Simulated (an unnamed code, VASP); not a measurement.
# AuCl at 2 levels of theory: results, times and hardware

The system is a crystal of composition AuCl. A relaxation of cell and atoms at the r²SCAN+rVV10 level (2 atoms, 8×8×8 k mesh) needed 15 s in the unnamed code, on 2 threads of an Arm Neoverse V1.

Starting cell: 2 atoms, space group Pm-3m, edges of 3.332 Å, angles of 90°, 18.50 Å³ per atom. Relaxation of cell and atoms, computed with the unnamed code. Settings: plane waves to 500 eV with PAW; an 8×8×8 k mesh; no spin polarisation. r²SCAN+rVV10 took 15 s on 2 threads of an Arm Neoverse V1. Result: relaxed volume 19.14 Å³/atom, no gap.

Another cell: 2 atoms, space group Pm-3m, edges of 3.293 Å, angles of 90°, 17.86 Å³ per atom. Single point, run with VASP 6.6.1. Settings: plane waves to 500 eV with PAW (Au, Cl); a 6×6×6 k mesh; no spin polarisation; LDA. Result: no gap, pressure −0.2 GPa.

The r²SCAN+rVV10 run was launched with `dft run input.yaml --threads 2 --pin off --max-ram 2211MiB --backend cpu --events-out ev --progress --plain --runs-dir out`.

Each time is the wall time of a single run on a shared host, where other jobs can slow it. The times of the unnamed code are those of a development build of December 2026. The results hold for the settings shown, and need not be converged.
